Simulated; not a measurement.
# How long does CCSD(T) take for ZrSiH4O4F4?

ZrSiH4O4F4 has 14 atoms, and is taken here as neutral and with spin multiplicity 1. A run at the CCSD(T)/def2-TZVPP level took 40 s, on one NVIDIA H100 GPU and 2 threads of an AMD EPYC 7R13 (Zen 3). Every run below took under a minute.

Neighbour distances include: Zr–Si 3.29 Å, Zr–F 2.13 Å, Zr–O 1.91 to 2.28 Å, Si–F 1.61 to 1.86 Å. Single points, computed with an electronic-structure code. Settings: def2-TZVPP; core potential. Hardware for each run: one NVIDIA H100 GPU and 2 threads of an AMD EPYC 7R13 (Zen 3).

| Method | Energy (hartree) | Dipole (D) | Wall time | Notes |
| --- | --- | --- | --- | --- |
| PBE-D4 | −1039.31390 | 5.78 | 5.9 s | also forces |
| r²SCAN-D4 | −1039.84188 | 5.82 | 8.1 s | also forces |
| B3LYP-D4 | −1040.19089 | 5.80 | 6.8 s | also forces |
| PBE0-D4 | −1039.30578 | 5.81 | 4.3 s | also forces |
| ωB97M-V | −1039.86773 | 5.72 | 6.4 s | also forces |
| PBE-QIDH | −1039.08406 | – | 7.3 s |  |
| MP2 | −1038.36028 | – | 5.1 s |  |
| CCSD(T) | −1038.44240 | – | 40 s |  |

No ratio to PBE-D4 is drawn for the higher levels, because of different settings or a GPU on a shared host.

Times are wall-clock times, each measured once on a host shared with other jobs, which makes it rough. Other jobs may have used the GPU too. The program was a development build of December 2026, and later builds may differ in speed. Unless noted, its times include a search for a lower state from other starts. Results belong to these settings; their convergence is not shown here.
